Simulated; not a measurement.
# Timings for Ti3Si2: PBE, B2PLYP and more

Ti3Si2 has 5 atoms, and is taken here as neutral and with spin multiplicity 1. A run at the B2PLYP/def2-TZVP level (209 basis functions) needed 24 s, on 4 threads of an Arm Neoverse V1, building on an earlier run. Every run below took under five minutes.

Neighbour distances: Ti–Ti 2.34 to 2.71 Å, Ti–Si 2.46 to 2.50 Å, Si–Si 2.41 Å. Single points, run with an electronic-structure code. Settings: def2-TZVP (209 functions); no search from other starts; started from an earlier run. Each one ran with 4 threads of an Arm Neoverse V1.

| Method | Energy (hartree) | HOMO–LUMO gap (eV) | Dipole (D) | Wall time | Notes |
| --- | --- | --- | --- | --- | --- |
| PBE-D4 | −3126.36173 | 0.12 | 4.38 | 5.5 s | also forces |
| r²SCAN-D4 | −3127.10735 | 0.29 | – | 13 s |  |
| PBE0-D4 | −3126.36448 | 2.03 | – | 14 s |  |
| ωB97X-V | −3126.64766 | 5.70 | – | 89 s |  |
| B2PLYP | −3126.52969 | – | – | 24 s | 25 frozen orbitals |

No ratio to PBE-D4 is drawn for the higher levels, since the runs differ in settings.

The B2PLYP run was launched with `dft run in.yaml --threads 4 --pin off --events-out ev --progress --plain --max-ram 4787MiB`.

Times are wall-clock times, each measured once on a host shared with other jobs, which makes it rough. The times of the program are those of a development build of December 2026. Results belong to these settings; their convergence is not shown here.
